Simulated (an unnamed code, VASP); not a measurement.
# SrCu2O3 at 2 levels of theory: results, times and hardware

The system is a crystal of composition SrCu2O3. A run at the r²SCAN+U level (6 atoms, 5×5×5 k mesh) finished in 16 min in VASP, with 1 MPI rank on an Intel Xeon Platinum 8488C (Sapphire Rapids).

Starting cell: 6 atoms, space group Cmmm, edges of 6.106, 6.106 and 3.493 Å, angles of 90°, 90° and 142.4°, 13.23 Å³ per atom. Relaxation of cell and atoms, run with the unnamed code. Further output: populations. Settings: plane waves to 420 eV with PAW; a 6×6×6 k mesh; spin-polarised; PBE. Result: relaxed volume 13.67 Å³/atom, no gap, net moment 0.30 μB.

Another cell: 6 atoms, space group Cmmm, edges of 6.109, 6.109 and 3.494 Å, angles of 90°, 90° and 142.4°, 13.24 Å³ per atom. Single point with forces, stress, populations and fields on a grid, run with VASP 6.6.1. Settings: plane waves to 660 eV with PAW (Cu, O, Sr_sv); a 5×5×5 k mesh; spin-polarised. r²SCAN+U (U = 4.47 eV on Cu) took 16 min with 1 MPI rank on an Intel Xeon Platinum 8488C (Sapphire Rapids). Result: gap 1.14 eV, pressure −0.5 GPa, largest force 0.025 eV/Å.

The time of r²SCAN+U includes a first step with PBE, which took 5.0 min.

Each step of the r²SCAN+U run was launched with `mpirun -np 1 vasp_std > vasp.out`.

Times are wall-clock times, each measured once on a shared host, where other jobs can slow it. Gaps are read on the k mesh, which can miss the band edges. Results belong to these settings; their convergence is not shown here.
